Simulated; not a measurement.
AlSiOF2: results and run times by method

AlSiOF2 (SMILES [F][Al]1[O][Si]1F) has 5 atoms, and is taken here as neutral and with spin multiplicity 2. A run at the r²SCAN-D4/def2-SVP level (78 basis functions) needed 2.2 s, on 2 threads of an Arm Neoverse V2. Every run below took under ten seconds.

Neighbour distances include: Al–Si 2.49 Å, Si–F 1.63 Å, Al–F 1.67 Å, Si–O 1.62 Å. Single points, run with an electronic-structure code. Settings: unrestricted. Each run used 2 threads of an Arm Neoverse V2.

Method     Basis                    Energy (hartree)  Wall time  Notes
r²SCAN-D4  def2-SVP (78 functions)  −806.41759        2.2 s      no search from other starts
HF         STO-3G (33 functions)    −794.55654        0.20 s

No cost ratio is given, since the runs differ in settings.

The r²SCAN-D4/def2-SVP run was launched with:
    dft run input.yaml --threads 2 --pin off --max-ram 4350MiB --events-out events.jsonl --progress --plain --runs-dir runs

Each time is the wall time of a single run on a host shared with other jobs, which makes it rough. The times of the program are those of a development build of December 2026. Unless noted, its times include a search for a lower state from other starts. The results hold for the settings shown, and need not be converged.
